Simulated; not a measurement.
# What PBE and r²SCAN cost for ZrSi2

The system is a crystal of composition ZrSi2. A relaxation of cell and atoms at the r²SCAN level (6 atoms, 4×4×6 k mesh) finished in 2.0 min, on 1 thread of an Intel Xeon 6975P-C (Granite Rapids).

Starting cell: 6 atoms, space group P4_2/mnm, edges of 5.436, 5.436 and 3.501 Å, angles of 90°, 17.25 Å³ per atom. Relaxations of cell and atoms, computed with an electronic-structure code. Settings: a 4×4×6 k mesh; no spin polarisation.

| Method | Basis | Relaxed volume (Å³/atom) | Gap (eV) | Wall time | Hardware |
| --- | --- | --- | --- | --- | --- |
| PBE | PAW, 420 eV | 24.01 | none | 79 s | 1 thread, Arm Neoverse V1 |
| r²SCAN | PAW, 500 eV | 24.07 | none | 2.0 min | 1 thread, Intel Xeon 6975P-C (Granite Rapids) |

No ratio is drawn from the two times, since the runs differ in hardware and settings.

The r²SCAN run was launched with `dft run input.yaml --threads 1 --pin off --max-ram 3072MiB --backend cpu --events-out ev --progress --plain --runs-dir out`.

Times are wall-clock times, each measured once on a host shared with other jobs, which makes it rough. The times of the program are those of a development build of December 2026. Results belong to these settings; their convergence is not shown here.
